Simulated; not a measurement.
# What PBE and r²SCAN cost for B13C2

The system is a crystal of composition B13C2. A relaxation of cell and atoms at the r²SCAN level (15 atoms, 9×9×9 k mesh) took 47 s, on 4 threads of an Arm Neoverse V2. Every run below took under a minute.

Starting cell: 15 atoms, space group R-3m, edges of 5.195 Å, angles of 66°, 7.46 Å³ per atom. Relaxations of cell and atoms, run with an electronic-structure code. Settings: a 9×9×9 k mesh; no spin polarisation. Each one ran with 4 threads of an Arm Neoverse V2.

| Method | Basis | Relaxed volume (Å³/atom) | Gap (eV) | Wall time | Notes |
| --- | --- | --- | --- | --- | --- |
| PBE-D3(BJ) | PAW, 420 eV | 7.32 | none | 35 s | also fields on a grid |
| PBEsol | PAW, 420 eV | 7.37 | none | 25 s | also fields on a grid |
| r²SCAN | PAW, 500 eV | 7.42 | none | 47 s |  |

No ratio to PBE-D3(BJ) is drawn for r²SCAN, since the runs differ in settings.

The r²SCAN run was launched with `dft run input.yaml --threads 4 --pin off --max-ram 10240MiB --backend cpu --events-out ev --progress --plain --runs-dir out`.

Each time is the wall time of a single run on a host shared with other jobs, which makes it rough. The times of the program are those of a development build of December 2026. The results hold for the settings shown, and need not be converged.
